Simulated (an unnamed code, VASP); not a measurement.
# How long does r²SCAN take for PbIF?

The system is a crystal of composition PbIF. A relaxation of cell and atoms at the r²SCAN+rVV10 level (6 atoms, 6×6×6 k mesh) took 4.7 min in the unnamed code, on 2 threads of an Intel Xeon at 2.5 GHz (Skylake/Cascade Lake).

Starting cell: 6 atoms, space group R-3m, edges of 11.168 Å, angles of 22.1°, 28.79 Å³ per atom. Relaxation of cell and atoms, run with the unnamed code. Settings: plane waves to 500 eV with PAW; a 6×6×6 k mesh; no spin polarisation. r²SCAN+rVV10 took 4.7 min on 2 threads of an Intel Xeon at 2.5 GHz (Skylake/Cascade Lake). Result: relaxed volume 28.84 Å³/atom, gap 2.70 eV.

Another cell: 6 atoms, edges of 11.184, 11.187 and 11.192 Å, angles of 22°, 22° and 22.1°, 28.83 Å³ per atom. Single point with forces, stress and fields on a grid, run with VASP 6.6.1. Settings: plane waves to 600 eV with PAW (F, I, Pb_d); a 6×6×6 k mesh; no spin polarisation; PBEsol, with 1 MPI rank on an Intel Xeon. Result: gap 2.45 eV, pressure −0.1 GPa.

The r²SCAN+rVV10 run was launched with `dft run input.yaml --threads 2 --pin off --max-ram 2211MiB --backend cpu --events-out ev --progress --plain --runs-dir out`.

Times are wall-clock times, each measured once on a shared host, where other jobs can slow it. The unnamed code was a development build of December 2026, and later builds may differ in speed. Gaps are read on the k mesh, which can miss the band edges. The results hold for the settings shown, and need not be converged.
